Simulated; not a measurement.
# What r²SCAN and CCSD(T) cost for CHB2FO

CHB2FO (SMILES O=BC=BF) has 6 atoms, and is taken here as neutral and with spin multiplicity 1. A run at the CCSD(T)/def2-TZVP level (161 basis functions) finished in 20 s, on 2 threads of an Intel Xeon Platinum 8259CL (Cascade Lake). Every run below took under a minute.

Neighbour distances: B–F 1.28 Å, B–O 1.22 Å, B–C 1.39 to 1.50 Å, C–H 1.10 Å. Single points, computed with an electronic-structure code. Each one ran with 2 threads of an Intel Xeon Platinum 8259CL (Cascade Lake).

| Method | Basis | Energy (hartree) | Correlation energy (hartree) | HOMO–LUMO gap (eV) | Dipole (D) | Wall time | Notes |
| --- | --- | --- | --- | --- | --- | --- | --- |
| PBE0 | def2-TZVPD (200 functions) | −263.35069 | – | 6.14 | 4.86 | 6.0 s | also forces |
| CCSD(T) | def2-TZVP (161 functions) | −263.14338 | −0.84545 | – | – | 20 s | 5 frozen orbitals |

No ratio is drawn from the two times, since the runs differ in settings.

Another geometry was used too. Neighbour distances: B–F 1.28 Å, B–O 1.19 Å, B–C 1.39 to 1.51 Å, C–H 1.08 Å. Single point, run with an electronic-structure code. Settings: def2-SVP (75 functions); no search from other starts. r²SCAN-D4 took 1.0 s on 2 threads of an Intel Xeon Platinum 8259CL (Cascade Lake). Result: energy −263.19964 hartree, HOMO–LUMO gap 4.56 eV.

The CCSD(T)/def2-TZVP run was launched with `dft run input.yaml --threads 2 --pin off --max-ram 4350MiB --events-out events.jsonl --progress --plain --runs-dir runs`.

Times are wall-clock times, each measured once on a host shared with other jobs, which makes it rough. The program was a development build of December 2026, and later builds may differ in speed. Unless noted, its times include a search for a lower state from other starts. The results hold for the settings shown, and need not be converged.
